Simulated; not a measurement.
# The cost of calculations on GaAl5Sb6

The system is a crystal of composition GaAl5Sb6. A run at the r²SCAN level (12 atoms, 6×6×2 k mesh) needed 1.9 min, on 4 threads of an AMD EPYC 7R43 (Zen 3). Every run below took under five minutes.

Cell: 12 atoms, space group P-4m2, edges of 4.406, 4.406 and 18.626 Å, angles of 90°, 30.13 Å³ per atom. Single points with forces and stress, run with an electronic-structure code. Settings: no spin polarisation. Each run used 4 threads of an AMD EPYC 7R43 (Zen 3).

| Method | Basis | k mesh | Gap (eV) | Pressure (GPa) | Largest force (eV/Å) | Wall time | Notes |
| --- | --- | --- | --- | --- | --- | --- | --- |
| PBE | PAW, 420 eV | 4×4×1 | 0.86 | 0.1 | 0.016 | 2.8 s |  |
| r²SCAN | PAW, 500 eV | 6×6×2 | 1.22 | −1.3 | 0.051 | 1.9 min | also bands on a path, DOS, populations and fields on a grid |

No ratio is drawn from the two times, since the runs differ in settings.

The r²SCAN run was launched with `dft run input.yaml --threads 4 --pin off --max-ram 8192MiB --backend cpu --events-out ev --progress --plain --runs-dir out`.

Times are wall-clock times, each measured once on a host shared with other jobs, which makes it rough. The program was a development build of December 2026, and later builds may differ in speed. Gaps are read on the k mesh, which can miss the band edges. The results hold for the settings shown, and need not be converged.
